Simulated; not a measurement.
# InH2OCl3 at 2 levels of theory: results, times and hardware

InH2OCl3 has 7 atoms, and is taken here as neutral and with spin multiplicity 1. A geometry optimisation at the PBE0-D4/def2-SVP level (104 basis functions) finished in 30 s, on 2 threads of an Arm Neoverse V2.

Neighbour distances at the start: In–Cl 2.32 to 2.41 Å, O–H 0.96 to 0.98 Å. No bond of normal length joins InCl3 and H2O, which come within 2.57 Å. Geometry optimisation, computed with an electronic-structure code. Settings: def2-SVP (104 functions); core potential. PBE0-D4 took 30 s on 2 threads of an Arm Neoverse V2. Result: energy −1646.31846 hartree, dipole 4.05 D.

Neighbour distances at the start: In–Cl 2.34 to 2.42 Å, O–H 0.98 to 0.99 Å. No bond of normal length joins InCl3 and H2O, which come within 2.57 Å. Geometry optimisation, run with an electronic-structure code. Settings: def2-SVP (104 functions); core potential. PBE-D4 took 13 s on 2 threads of an Intel Xeon 6975P-C (Granite Rapids). Result: energy −1646.19965 hartree, dipole 3.49 D.

The PBE0-D4 run was launched with `dft run input.yaml --threads 2 --pin off --max-ram 3072MiB --backend cpu --events-out ev --progress --plain --runs-dir out`.

Each time is the wall time of a single run on a shared host, where other jobs can slow it. The program was a development build of December 2026, and later builds may differ in speed. Unless noted, its times include a search for a lower state from other starts. The results hold for the settings shown, and need not be converged.
